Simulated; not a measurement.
# Timings for C2H10GeO2Si: HF and r²SCAN

C2H10GeO2Si (SMILES CC[O][GeH2][O][SiH3]) has 16 atoms, and is taken here as neutral and with spin multiplicity 1. A run at the r²SCAN-D4/def2-SVP level (156 basis functions) took 3.0 s, on 2 threads of an Intel Xeon at 2.7 GHz.

Neighbour distances include: Ge–O 1.73 Å, Si–O 1.62 Å, C–O 1.42 Å, C–C 1.52 Å. Single points, computed with an electronic-structure code. Each one ran with 2 threads of an Intel Xeon at 2.7 GHz.
- r²SCAN-D4 (def2-SVP, 156 functions; no search from other starts): 3.0 s; energy −2598.54223 hartree
- HF (STO-3G, 57 functions): 0.67 s; energy −2565.73815 hartree

No ratio is drawn from the two times, since the runs differ in settings.

The r²SCAN-D4/def2-SVP run was launched with `dft run input.yaml --threads 2 --pin off --max-ram 5220MiB --events-out events.jsonl --progress --plain --runs-dir runs`.

Each time is the wall time of a single run on a host shared with other jobs, which makes it rough. The program was a development build of December 2026, and later builds may differ in speed. Unless noted, its times include a search for a lower state from other starts. The results hold for the settings shown, and need not be converged.
